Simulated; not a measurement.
# CH2OS at 11 levels of theory: results, times and hardware

CH2OS (SMILES O=C=S.[H][H]) has 5 atoms, and is taken here as neutral and with spin multiplicity 1. A run at the CCSD(T)/def2-TZVPPD level (162 basis functions) took 14 s, on 2 threads of an Arm Neoverse V2. Every run below took under a minute.

Neighbour distances: C–S 1.56 Å, C–O 1.15 Å, H–H 0.75 Å. No bond of normal length joins H2 and COS, which come within 3.17 Å. Single points, computed with an electronic-structure code. Each one ran with 2 threads of an Arm Neoverse V2.

| Method | Basis | Energy (hartree) | Correlation energy (hartree) | Wall time | Notes |
| --- | --- | --- | --- | --- | --- |
| PBE-D4 | def2-TZVPPD (162 functions) | −512.48717 | – | 1.0 s |  |
| revPBE-D4 | def2-TZVPPD (162 functions) | −512.69101 | – | 1.0 s |  |
| B97M-V | def2-TZVPPD (162 functions) | −512.65570 | – | 4.3 s |  |
| r²SCAN-D4 | def2-TZVPPD (162 functions) | −512.69406 | – | 2.1 s |  |
| HF | STO-3G (21 functions) | −505.51874 | – | 0.05 s |  |
| B3LYP-D4 | def2-TZVPPD (162 functions) | −512.80383 | – | 1.5 s |  |
| HSE06-D4 | def2-TZVPPD (162 functions) | −512.49624 | – | 1.4 s |  |
| ωB97M-V | def2-TZVPPD (162 functions) | −512.71556 | – | 4.4 s |  |
| B2PLYP | def2-TZVPPD (162 functions) | −512.57465 | – | 2.8 s | 7 frozen orbitals |
| MP2 | def2-QZVPPD (274 functions) | −512.10939 | −0.62014 | 4.9 s | 7 frozen orbitals |
| CCSD(T) | def2-TZVPPD (162 functions) | −512.09467 | −0.62110 | 14 s | 7 frozen orbitals |

With matching settings and hardware, ωB97M-V/def2-TZVPPD took about 4.4 times as long as PBE-D4/def2-TZVPPD, B2PLYP/def2-TZVPPD about 2.8 times and CCSD(T)/def2-TZVPPD about 14 times. No ratio to PBE-D4/def2-TZVPPD is drawn for MP2/def2-QZVPPD, since the runs differ in settings.

The CCSD(T)/def2-TZVPPD run was launched with `dft run in.yaml --threads 2 --pin off --events-out ev --progress --plain --max-ram 5222MiB`.

Each time is the wall time of a single run on a shared host, where other jobs can slow it. The program was a development build of December 2026, and later builds may differ in speed. Unless noted, its times include a search for a lower state from other starts. The results hold for the settings shown, and need not be converged.
